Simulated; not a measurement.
# AlBSnSiH2: results and run times by method

AlBSnSiH2 (SMILES B[Si]1=[Sn-][Al+]1) has 6 atoms, and is taken here as neutral and with spin multiplicity 1. A run at the r²SCAN-D4/def2-SVP level (86 basis functions) finished in 1.6 s, on 1 thread of an Intel Xeon 6975P-C (Granite Rapids). Every run below took under ten seconds.

Neighbour distances include: Sn–Si 2.40 Å, Al–Sn 2.56 Å, Al–Si 2.80 Å, B–Si 1.90 Å. Single points, computed with an electronic-structure code. Hardware for each run: 1 thread of an Intel Xeon 6975P-C (Granite Rapids).
- r²SCAN-D4 (def2-SVP, 86 functions; no search from other starts; core potential): 1.6 s; energy −772.00828 hartree, HOMO–LUMO gap 0.46 eV
- HF (STO-3G, 52 functions): 1.3 s; energy −6513.23826 hartree

No ratio is drawn from the two times, since the runs differ in settings.

The r²SCAN-D4/def2-SVP run was launched with `dft run input.yaml --threads 1 --pin off --max-ram 2610MiB --events-out events.jsonl --progress --plain --runs-dir runs`.

Times are wall-clock times, each measured once on a shared host, where other jobs can slow it. The times of the program are those of a development build of December 2026. Unless noted, its times include a search for a lower state from other starts. Results belong to these settings; their convergence is not shown here.
